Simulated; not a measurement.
# What PBE and HSE06 cost for CdSi15C15

The system is a supercell of composition CdSi15C15 with a charge of +2 per cell. A run at the HSE06 level (31 atoms, 1×1×1 shifted k mesh) finished in 30 s, on one NVIDIA H100 GPU and 2 threads of an AMD EPYC 7R13 (Zen 3), building on an earlier run.

Cell: 31 atoms, edges of 7.586 Å, angles of 109.5°, 10.84 Å³ per atom. Single points with forces, run with an electronic-structure code. Settings: a 1×1×1 shifted k mesh; spin-polarised; total moment held. Each one ran with one NVIDIA H100 GPU and 2 threads of an AMD EPYC 7R13 (Zen 3).

| Method | Basis | Gap (eV) | Largest force (eV/Å) | Net moment (μB) | Wall time | Notes |
| --- | --- | --- | --- | --- | --- | --- |
| PBE | PAW (an earlier set), 550 eV | 0.54 | 0.016 | 2.00 | 11 s |  |
| r²SCAN | PAW (an earlier set), 500 eV | 0.94 | 0.178 | 2.00 | 12 s |  |
| HSE06 | PAW (an earlier set), 420 eV | – | 0.301 | – | 30 s | started from an earlier run; also populations, field gradients and analysis of states |

No ratio to PBE is drawn for r²SCAN or HSE06, since the runs differ in settings. At one k point in this cell, the results of HSE06 may be off.

Each time is the wall time of a single run on a shared host, where other jobs can slow it. Other jobs may have used the GPU too. The program was a development build of December 2026, and later builds may differ in speed. With spin, its times can include a search for a lower state. Gaps lie between the cell's highest filled and lowest empty level on the k mesh. The 1×1×1 mesh is coarse, and a denser one would cost more. Results belong to these settings; their convergence is not shown here.
